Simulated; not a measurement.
# What r²SCAN and B3LYP cost for CH5BF

CH5BF has 8 atoms, and is taken here as neutral and with spin multiplicity 2. A geometry optimisation at the B3LYP-D4/cc-pVDZ level (67 basis functions) finished in 23 s, on 2 threads of an Intel Xeon Platinum 8259CL (Cascade Lake).

Neighbour distances at the start: B–C 1.54 Å, F–H 0.93 Å, C–H 1.10 to 1.11 Å, B–H 1.20 Å. No bond of normal length joins CH4B and HF, which come within 2.04 Å. Geometry optimisation, run with an electronic-structure code. Settings: cc-pVDZ (67 functions); unrestricted. B3LYP-D4 took 23 s on 2 threads of an Intel Xeon Platinum 8259CL (Cascade Lake). Result: energy −165.72950 hartree, dipole 1.31 D.

Neighbour distances at the start: B–C 1.54 Å, F–H 0.94 Å, C–H 1.10 to 1.11 Å, B–H 1.21 Å. No bond of normal length joins CH4B and HF, which come within 1.93 Å. Geometry optimisation, computed with an electronic-structure code. Settings: def2-SVP (67 functions); unrestricted. r²SCAN-D4 took 29 s on 2 threads of an Arm Neoverse V1. Result: energy −165.49801 hartree, dipole 1.04 D.

The B3LYP-D4/cc-pVDZ run was launched with `dft run input.yaml --threads 2 --pin off --max-ram 3072MiB --backend cpu --events-out ev --progress --plain --runs-dir out`.

Times are wall-clock times, each measured once on a host shared with other jobs, which makes it rough. The program was a development build of December 2026, and later builds may differ in speed. Unless noted, its times include a search for a lower state from other starts. The results hold for the settings shown, and need not be converged.
